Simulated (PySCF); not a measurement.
# C2H6BNO3: results and run times by method

C2H6BNO3 (SMILES CC(=O)NB(O)O) has 13 atoms, and is taken here as neutral and with spin multiplicity 1. An NMR calculation at the B3LYP/pcSseg-1 level (149 basis functions) finished in 19 s in PySCF, on 1 thread of an Arm Neoverse V2. Every run below took under a minute.

Neighbour distances include: C–O 1.22 Å, C–N 1.37 Å, B–O 1.35 to 1.36 Å, C–C 1.51 Å. NMR calculations, computed with PySCF 2.14.0 (with in-house routines). Settings: pcSseg-1 (149 functions); density fitting. Each one ran with 1 thread of an Arm Neoverse V2.
- B97-D: 18 s; mean C shielding 80.9 ppm, mean H shielding 27.63 ppm, HOMO–LUMO gap 5.27 eV
- BP86: 20 s; mean C shielding 79.4 ppm, mean H shielding 27.46 ppm, HOMO–LUMO gap 5.18 eV
- B3LYP: 19 s; mean C shielding 75.9 ppm, mean H shielding 27.57 ppm, HOMO–LUMO gap 7.35 eV
- CAM-B3LYP: 23 s; mean C shielding 76.8 ppm, mean H shielding 27.48 ppm, HOMO–LUMO gap 10.52 eV
- mPW1PW91: 15 s; mean C shielding 80.5 ppm, mean H shielding 27.47 ppm, HOMO–LUMO gap 7.89 eV

On like hardware and at like settings, B3LYP took about as long as B97-D.

Times are wall-clock times, each measured once on a host shared with other jobs, which makes it rough. The results hold for the settings shown, and need not be converged.
